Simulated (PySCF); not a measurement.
# The cost of calculations on ClF

ClF has 2 atoms, and is taken here with a charge of −1 and with spin multiplicity 2. A run at the CCSD(T)/aug-cc-pVTZ level (96 basis functions) finished in 59 s in PySCF, on 1 thread of an Intel Xeon 6975P-C (Granite Rapids). Every run below took under a minute.

Neighbour distances: Cl–F 1.65 Å. Single points, run with PySCF 2.14.0 (with in-house routines). Settings: unrestricted. Hardware for each run: 1 thread of an Intel Xeon 6975P-C (Granite Rapids).

| Method | Basis | Energy (hartree) | Correlation energy (hartree) | Wall time | Notes |
| --- | --- | --- | --- | --- | --- |
| HF | aug-cc-pVTZ (96 functions) | −558.90335 | – | 0.30 s | density fitting |
| PBE0-D3(BJ) | ma-def2-TZVP (76 functions) | −559.79946 | – | 0.90 s | density fitting |
| MP2 | aug-cc-pVTZ (96 functions) | −559.38208 | −0.47862 | 1.4 s | 6 frozen orbitals |
| CCSD(T) | aug-cc-pVTZ (96 functions) | −559.41378 | −0.51031 | 59 s | 6 frozen orbitals |

No ratio to HF/aug-cc-pVTZ is drawn for PBE0-D3(BJ)/ma-def2-TZVP, MP2/aug-cc-pVTZ or CCSD(T)/aug-cc-pVTZ, since the runs differ in settings. The highest filled level lies above zero in at least one run, where the extra charge is then held only by the finite basis. MP2/aug-cc-pVTZ gives 94 % of the correlation energy of CCSD(T)/aug-cc-pVTZ.

Times are wall-clock times, each measured once on a host shared with other jobs, which makes it rough. Results belong to these settings; their convergence is not shown here.
